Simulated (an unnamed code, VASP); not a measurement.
Na32F31 at 2 levels of theory: results, times and hardware

The system is a supercell of composition Na32F31. A run at the HSE06 level (63 atoms, 1×1×1 shifted k mesh) needed 18 s in the unnamed code, on one NVIDIA GB200 GPU and 8 threads of an Arm Neoverse V2.

Cell: 63 atoms, edges of 9.260 Å, angles of 90°, 12.60 Å³ per atom. Single point with forces, populations and analysis of states, computed with the unnamed code. Settings: plane waves to 420 eV with PAW; a 1×1×1 shifted k mesh; spin-polarised; symmetry off. HSE06 took 18 s on one NVIDIA GB200 GPU and 8 threads of an Arm Neoverse V2. Result: gap 1.70 eV, largest force 0.035 eV/Å, net moment 1.00 μB.

Another structure of this composition: 63 atoms, edges of 9.268 Å, angles of 90°, 12.64 Å³ per atom. Single point with forces, stress, populations and fields on a grid, computed with VASP 6.6.1. Settings: plane waves to 520 eV with PAW (F, Na_pv); a 1×1×1 k mesh; spin-polarised; total moment held; PBE with 1 MPI rank on an Intel Xeon. Result: pressure 2.4 GPa, largest force 0.009 eV/Å, net moment 1.00 μB.

The HSE06 run was launched with:
    dft run in.yaml --threads 8 --pin off --max-ram 118750MiB --runs-dir r --events-out ev --progress --plain --backend cuda --devices 0, --max-vram 170GiB

Times are wall-clock times, each measured once on a host shared with other jobs, which makes it rough. Other jobs may have used the GPU too. The times of the unnamed code are those of a development build of December 2026. With spin, its times can include a search for a lower state. Gaps lie between the cell's highest filled and lowest empty level on the k mesh. Results belong to these settings; their convergence is not shown here.
